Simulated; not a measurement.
# CH5BCl2Si at 2 levels of theory: results, times and hardware

CH5BCl2Si (SMILES CB[SiH](Cl)Cl) has 10 atoms, and is taken here as neutral and with spin multiplicity 1. A run at the r²SCAN-D4/def2-SVP level (107 basis functions) took 1.0 s, on 2 threads of an Intel Xeon 6975P-C (Granite Rapids). Every run below took under ten seconds.

Neighbour distances include: Si–Cl 2.05 Å, B–Si 1.96 Å, B–C 1.57 Å, Si–H 1.47 Å. Single points, computed with an electronic-structure code. Hardware for each run: 2 threads of an Intel Xeon 6975P-C (Granite Rapids).
- r²SCAN-D4 (def2-SVP, 107 functions; no search from other starts): 1.0 s; energy −1275.37921 hartree, HOMO–LUMO gap 3.92 eV
- HF (STO-3G, 42 functions): 0.14 s; energy −1259.56408 hartree

No ratio is drawn from the two times, since the runs differ in settings.

The r²SCAN-D4/def2-SVP run was launched with `dft run input.yaml --threads 2 --pin off --max-ram 4350MiB --events-out events.jsonl --progress --plain --runs-dir runs`.

Each time is the wall time of a single run on a host shared with other jobs, which makes it rough. The program was a development build of December 2026, and later builds may differ in speed. Unless noted, its times include a search for a lower state from other starts. Results belong to these settings; their convergence is not shown here.
